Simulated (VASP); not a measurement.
CaSi23O47 at 2 levels of theory: results, times and hardware

The system is a supercell of composition CaSi23O47 with a charge of +1 per cell. A run at the r²SCAN level (71 atoms, 1×1×1 k mesh) finished in 9.5 min in VASP, on one NVIDIA H100 GPU and 4 MPI ranks on an AMD EPYC 7R13 (Zen 3).

Cell: 71 atoms, edges of 10.042, 10.042 and 11.019 Å, angles of 90°, 90° and 120°, 13.55 Å³ per atom. Single points with forces, stress and populations, run with VASP 6.6.1. Settings: a 1×1×1 k mesh; spin-polarised; total moment held.

Method  Basis                       Largest force (eV/Å)  Net moment (μB)  Wall time  Hardware
PBE     PAW (Ca_sv, O, Si), 520 eV  0.091                 1.00             21 min     1 MPI rank, Intel Xeon (Emerald Rapids)
r²SCAN  PAW (Ca_sv, O, Si), 580 eV  0.593                 1.00             9.5 min    1 × NVIDIA H100 + 4 MPI ranks, AMD EPYC 7R13 (Zen 3)

No ratio is drawn from the two times, since the runs differ in hardware and settings. The time of r²SCAN includes a first step with PBE, which took 4.9 min.

Each step of the r²SCAN run was launched with:
    mpirun -np 4 vasp_gam > vasp.out

Each time is the wall time of a single run on a host shared with other jobs, which makes it rough. Other jobs may have used the GPU too. The 1×1×1 mesh is coarse, and a denser one would cost more. Results belong to these settings; their convergence is not shown here.
